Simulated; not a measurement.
# Timings for BSnSiH3: PBE0 and CCSD(T)

BSnSiH3 has 6 atoms, and is taken here as neutral and with spin multiplicity 1. A run at the CCSD(T)/def2-TZVPP level (165 basis functions) needed 36 s, on 2 threads of an Arm Neoverse V1. Every run below took under a minute.

Neighbour distances include: Sn–Si 2.43 Å, B–Sn 2.60 Å, B–Si 1.90 Å, Si–H 1.49 Å. Single points, run with an electronic-structure code. Settings: core potential. Each run used 2 threads of an Arm Neoverse V1.
- PBE0 (def2-TZVPD, 163 functions; also forces): 4.5 s; energy −530.25977 hartree, HOMO–LUMO gap 4.07 eV, dipole 1.75 D
- CCSD(T) (def2-TZVPP, 165 functions; 10 frozen orbitals): 36 s; energy −529.24652 hartree, correlation energy −0.58394 hartree

No ratio is drawn from the two times, since the runs differ in settings.

The CCSD(T)/def2-TZVPP run was launched with `dft run input.yaml --threads 2 --pin off --max-ram 4350MiB --events-out events.jsonl --progress --plain --runs-dir runs`.

Each time is the wall time of a single run on a host shared with other jobs, which makes it rough. The times of the program are those of a development build of December 2026. Unless noted, its times include a search for a lower state from other starts. Results belong to these settings; their convergence is not shown here.
